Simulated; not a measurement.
# How long does r²SCAN take for C2HLiN?

C2HLiN (SMILES [Li][CH-][N+]#[C+]) has 5 atoms, and is taken here with a charge of +1 and with spin multiplicity 1. A run at the r²SCAN-D4/def2-SVP level (56 basis functions) took 0.62 s, on 1 thread of an Intel Xeon 6975P-C (Granite Rapids). Every run below took under ten seconds.

Neighbour distances: C–N 1.19 to 1.27 Å, Li–C 2.19 Å, C–H 1.10 Å. Single points, run with an electronic-structure code. Each run used 1 thread of an Intel Xeon 6975P-C (Granite Rapids).

| Method | Basis | Energy (hartree) | HOMO–LUMO gap (eV) | Wall time | Notes |
| --- | --- | --- | --- | --- | --- |
| r²SCAN-D4 | def2-SVP (56 functions) | −138.51557 | 1.99 | 0.62 s | no search from other starts |
| HF | STO-3G (21 functions) | −136.14744 | – | 0.08 s |  |

No ratio is drawn from the two times, since the runs differ in settings.

The r²SCAN-D4/def2-SVP run was launched with `dft run input.yaml --threads 1 --pin off --max-ram 2610MiB --events-out events.jsonl --progress --plain --runs-dir runs`.

Each time is the wall time of a single run on a host shared with other jobs, which makes it rough. The program was a development build of December 2026, and later builds may differ in speed. Unless noted, its times include a search for a lower state from other starts. Results belong to these settings; their convergence is not shown here.
